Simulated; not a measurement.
# What HF and r²SCAN cost for CH7BGaGeLi

CH7BGaGeLi has 12 atoms, and is taken here as neutral and with spin multiplicity 1. A run at the r²SCAN-D4/def2-SVP level (136 basis functions) needed 11 s, on 2 threads of an AMD EPYC (Zen 3).

Neighbour distances include: Ga–Ge 2.67 Å, Ge–C 2.04 Å, B–Ge 1.98 Å, Li–Ge 2.62 Å. Single points, run with an electronic-structure code. Hardware for each run: 2 threads of an AMD EPYC (Zen 3).
- r²SCAN-D4 (def2-SVP, 136 functions; no search from other starts): 11 s; energy −4075.81989 hartree
- HF (STO-3G, 58 functions): 14 s; energy −4025.70370 hartree

No ratio is drawn from the two times, since the runs differ in settings.

The r²SCAN-D4/def2-SVP run was launched with `dft run input.yaml --threads 2 --pin off --max-ram 4350MiB --events-out events.jsonl --progress --plain --runs-dir runs`.

Times are wall-clock times, each measured once on a host shared with other jobs, which makes it rough. The times of the program are those of a development build of December 2026. Unless noted, its times include a search for a lower state from other starts. The results hold for the settings shown, and need not be converged.
